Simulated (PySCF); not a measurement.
How long does PBE0 take for C6H8ClF?

C6H8ClF (SMILES CC=C1C(Cl)C1(C)F) has 16 atoms, and is taken here as neutral and with spin multiplicity 1. An NMR calculation at the PBE0/pcSseg-1 level (183 basis functions) finished in 31 s in PySCF, on 1 thread of an Intel Xeon Platinum 8488C (Sapphire Rapids).

Neighbour distances: C–Cl 1.77 Å, C–F 1.38 Å, C–C 1.31 to 1.52 Å, C–H 1.08 to 1.09 Å. NMR calculations with field gradients, computed with PySCF 2.14.0 (with in-house routines). Settings: density fitting. Hardware for each run: 1 thread of an Intel Xeon Platinum 8488C (Sapphire Rapids).

Method   Basis                      Mean C shielding (ppm)  Mean H shielding (ppm)  HOMO–LUMO gap (eV)  Wall time  Notes
HCTH407  def2-SVPD (234 functions)  123.1                   29.01                   4.63                99 s       also a triplet excitation
PBE0     pcSseg-1 (183 functions)   114.1                   28.92                   6.92                31 s

No ratio is drawn from the two times, since the runs differ in settings.

Each time is the wall time of a single run on a host shared with other jobs, which makes it rough. The results hold for the settings shown, and need not be converged.
